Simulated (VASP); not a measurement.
# LiTiCl3 at 3 levels of theory: results, times and hardware

The system is a crystal of composition LiTiCl3. A run at the r²SCAN level (5 atoms, 5×5×5 k mesh) finished in 2.7 min in VASP, with 1 MPI rank on an AMD EPYC (Zen 5). Every run below took under five minutes.

Cell: 5 atoms, space group P4/mmm, edges of 5.059, 5.059 and 4.860 Å, angles of 90°, 24.88 Å³ per atom. Single points with forces and stress, run with VASP 6.6.1. Settings: a 5×5×5 k mesh; no spin polarisation.

| Method | Basis | Gap (eV) | Pressure (GPa) | Wall time | Hardware |
| --- | --- | --- | --- | --- | --- |
| LDA | PAW (Cl, Li_sv, Ti_sv), 750 eV | none | −4.3 | 79 s | 1 MPI rank, Intel Xeon Platinum 8259CL (Cascade Lake) |
| PBEsol | PAW (Cl, Li_sv, Ti_sv), 750 eV | none | −2.6 | 85 s | 1 MPI rank, Intel Xeon Platinum 8259CL (Cascade Lake) |
| r²SCAN | PAW (Cl, Li_sv, Ti_sv), 520 eV | none | – | 2.7 min | 1 MPI rank, AMD EPYC (Zen 5) |

No ratio to LDA is drawn for r²SCAN, since the runs differ in hardware and settings. The time of r²SCAN includes a first step with PBE, which took 35 s.

Each step of the r²SCAN run was launched with `mpirun -np 1 vasp_std > vasp.out`.

Times are wall-clock times, each measured once on a shared host, where other jobs can slow it. Results belong to these settings; their convergence is not shown here.
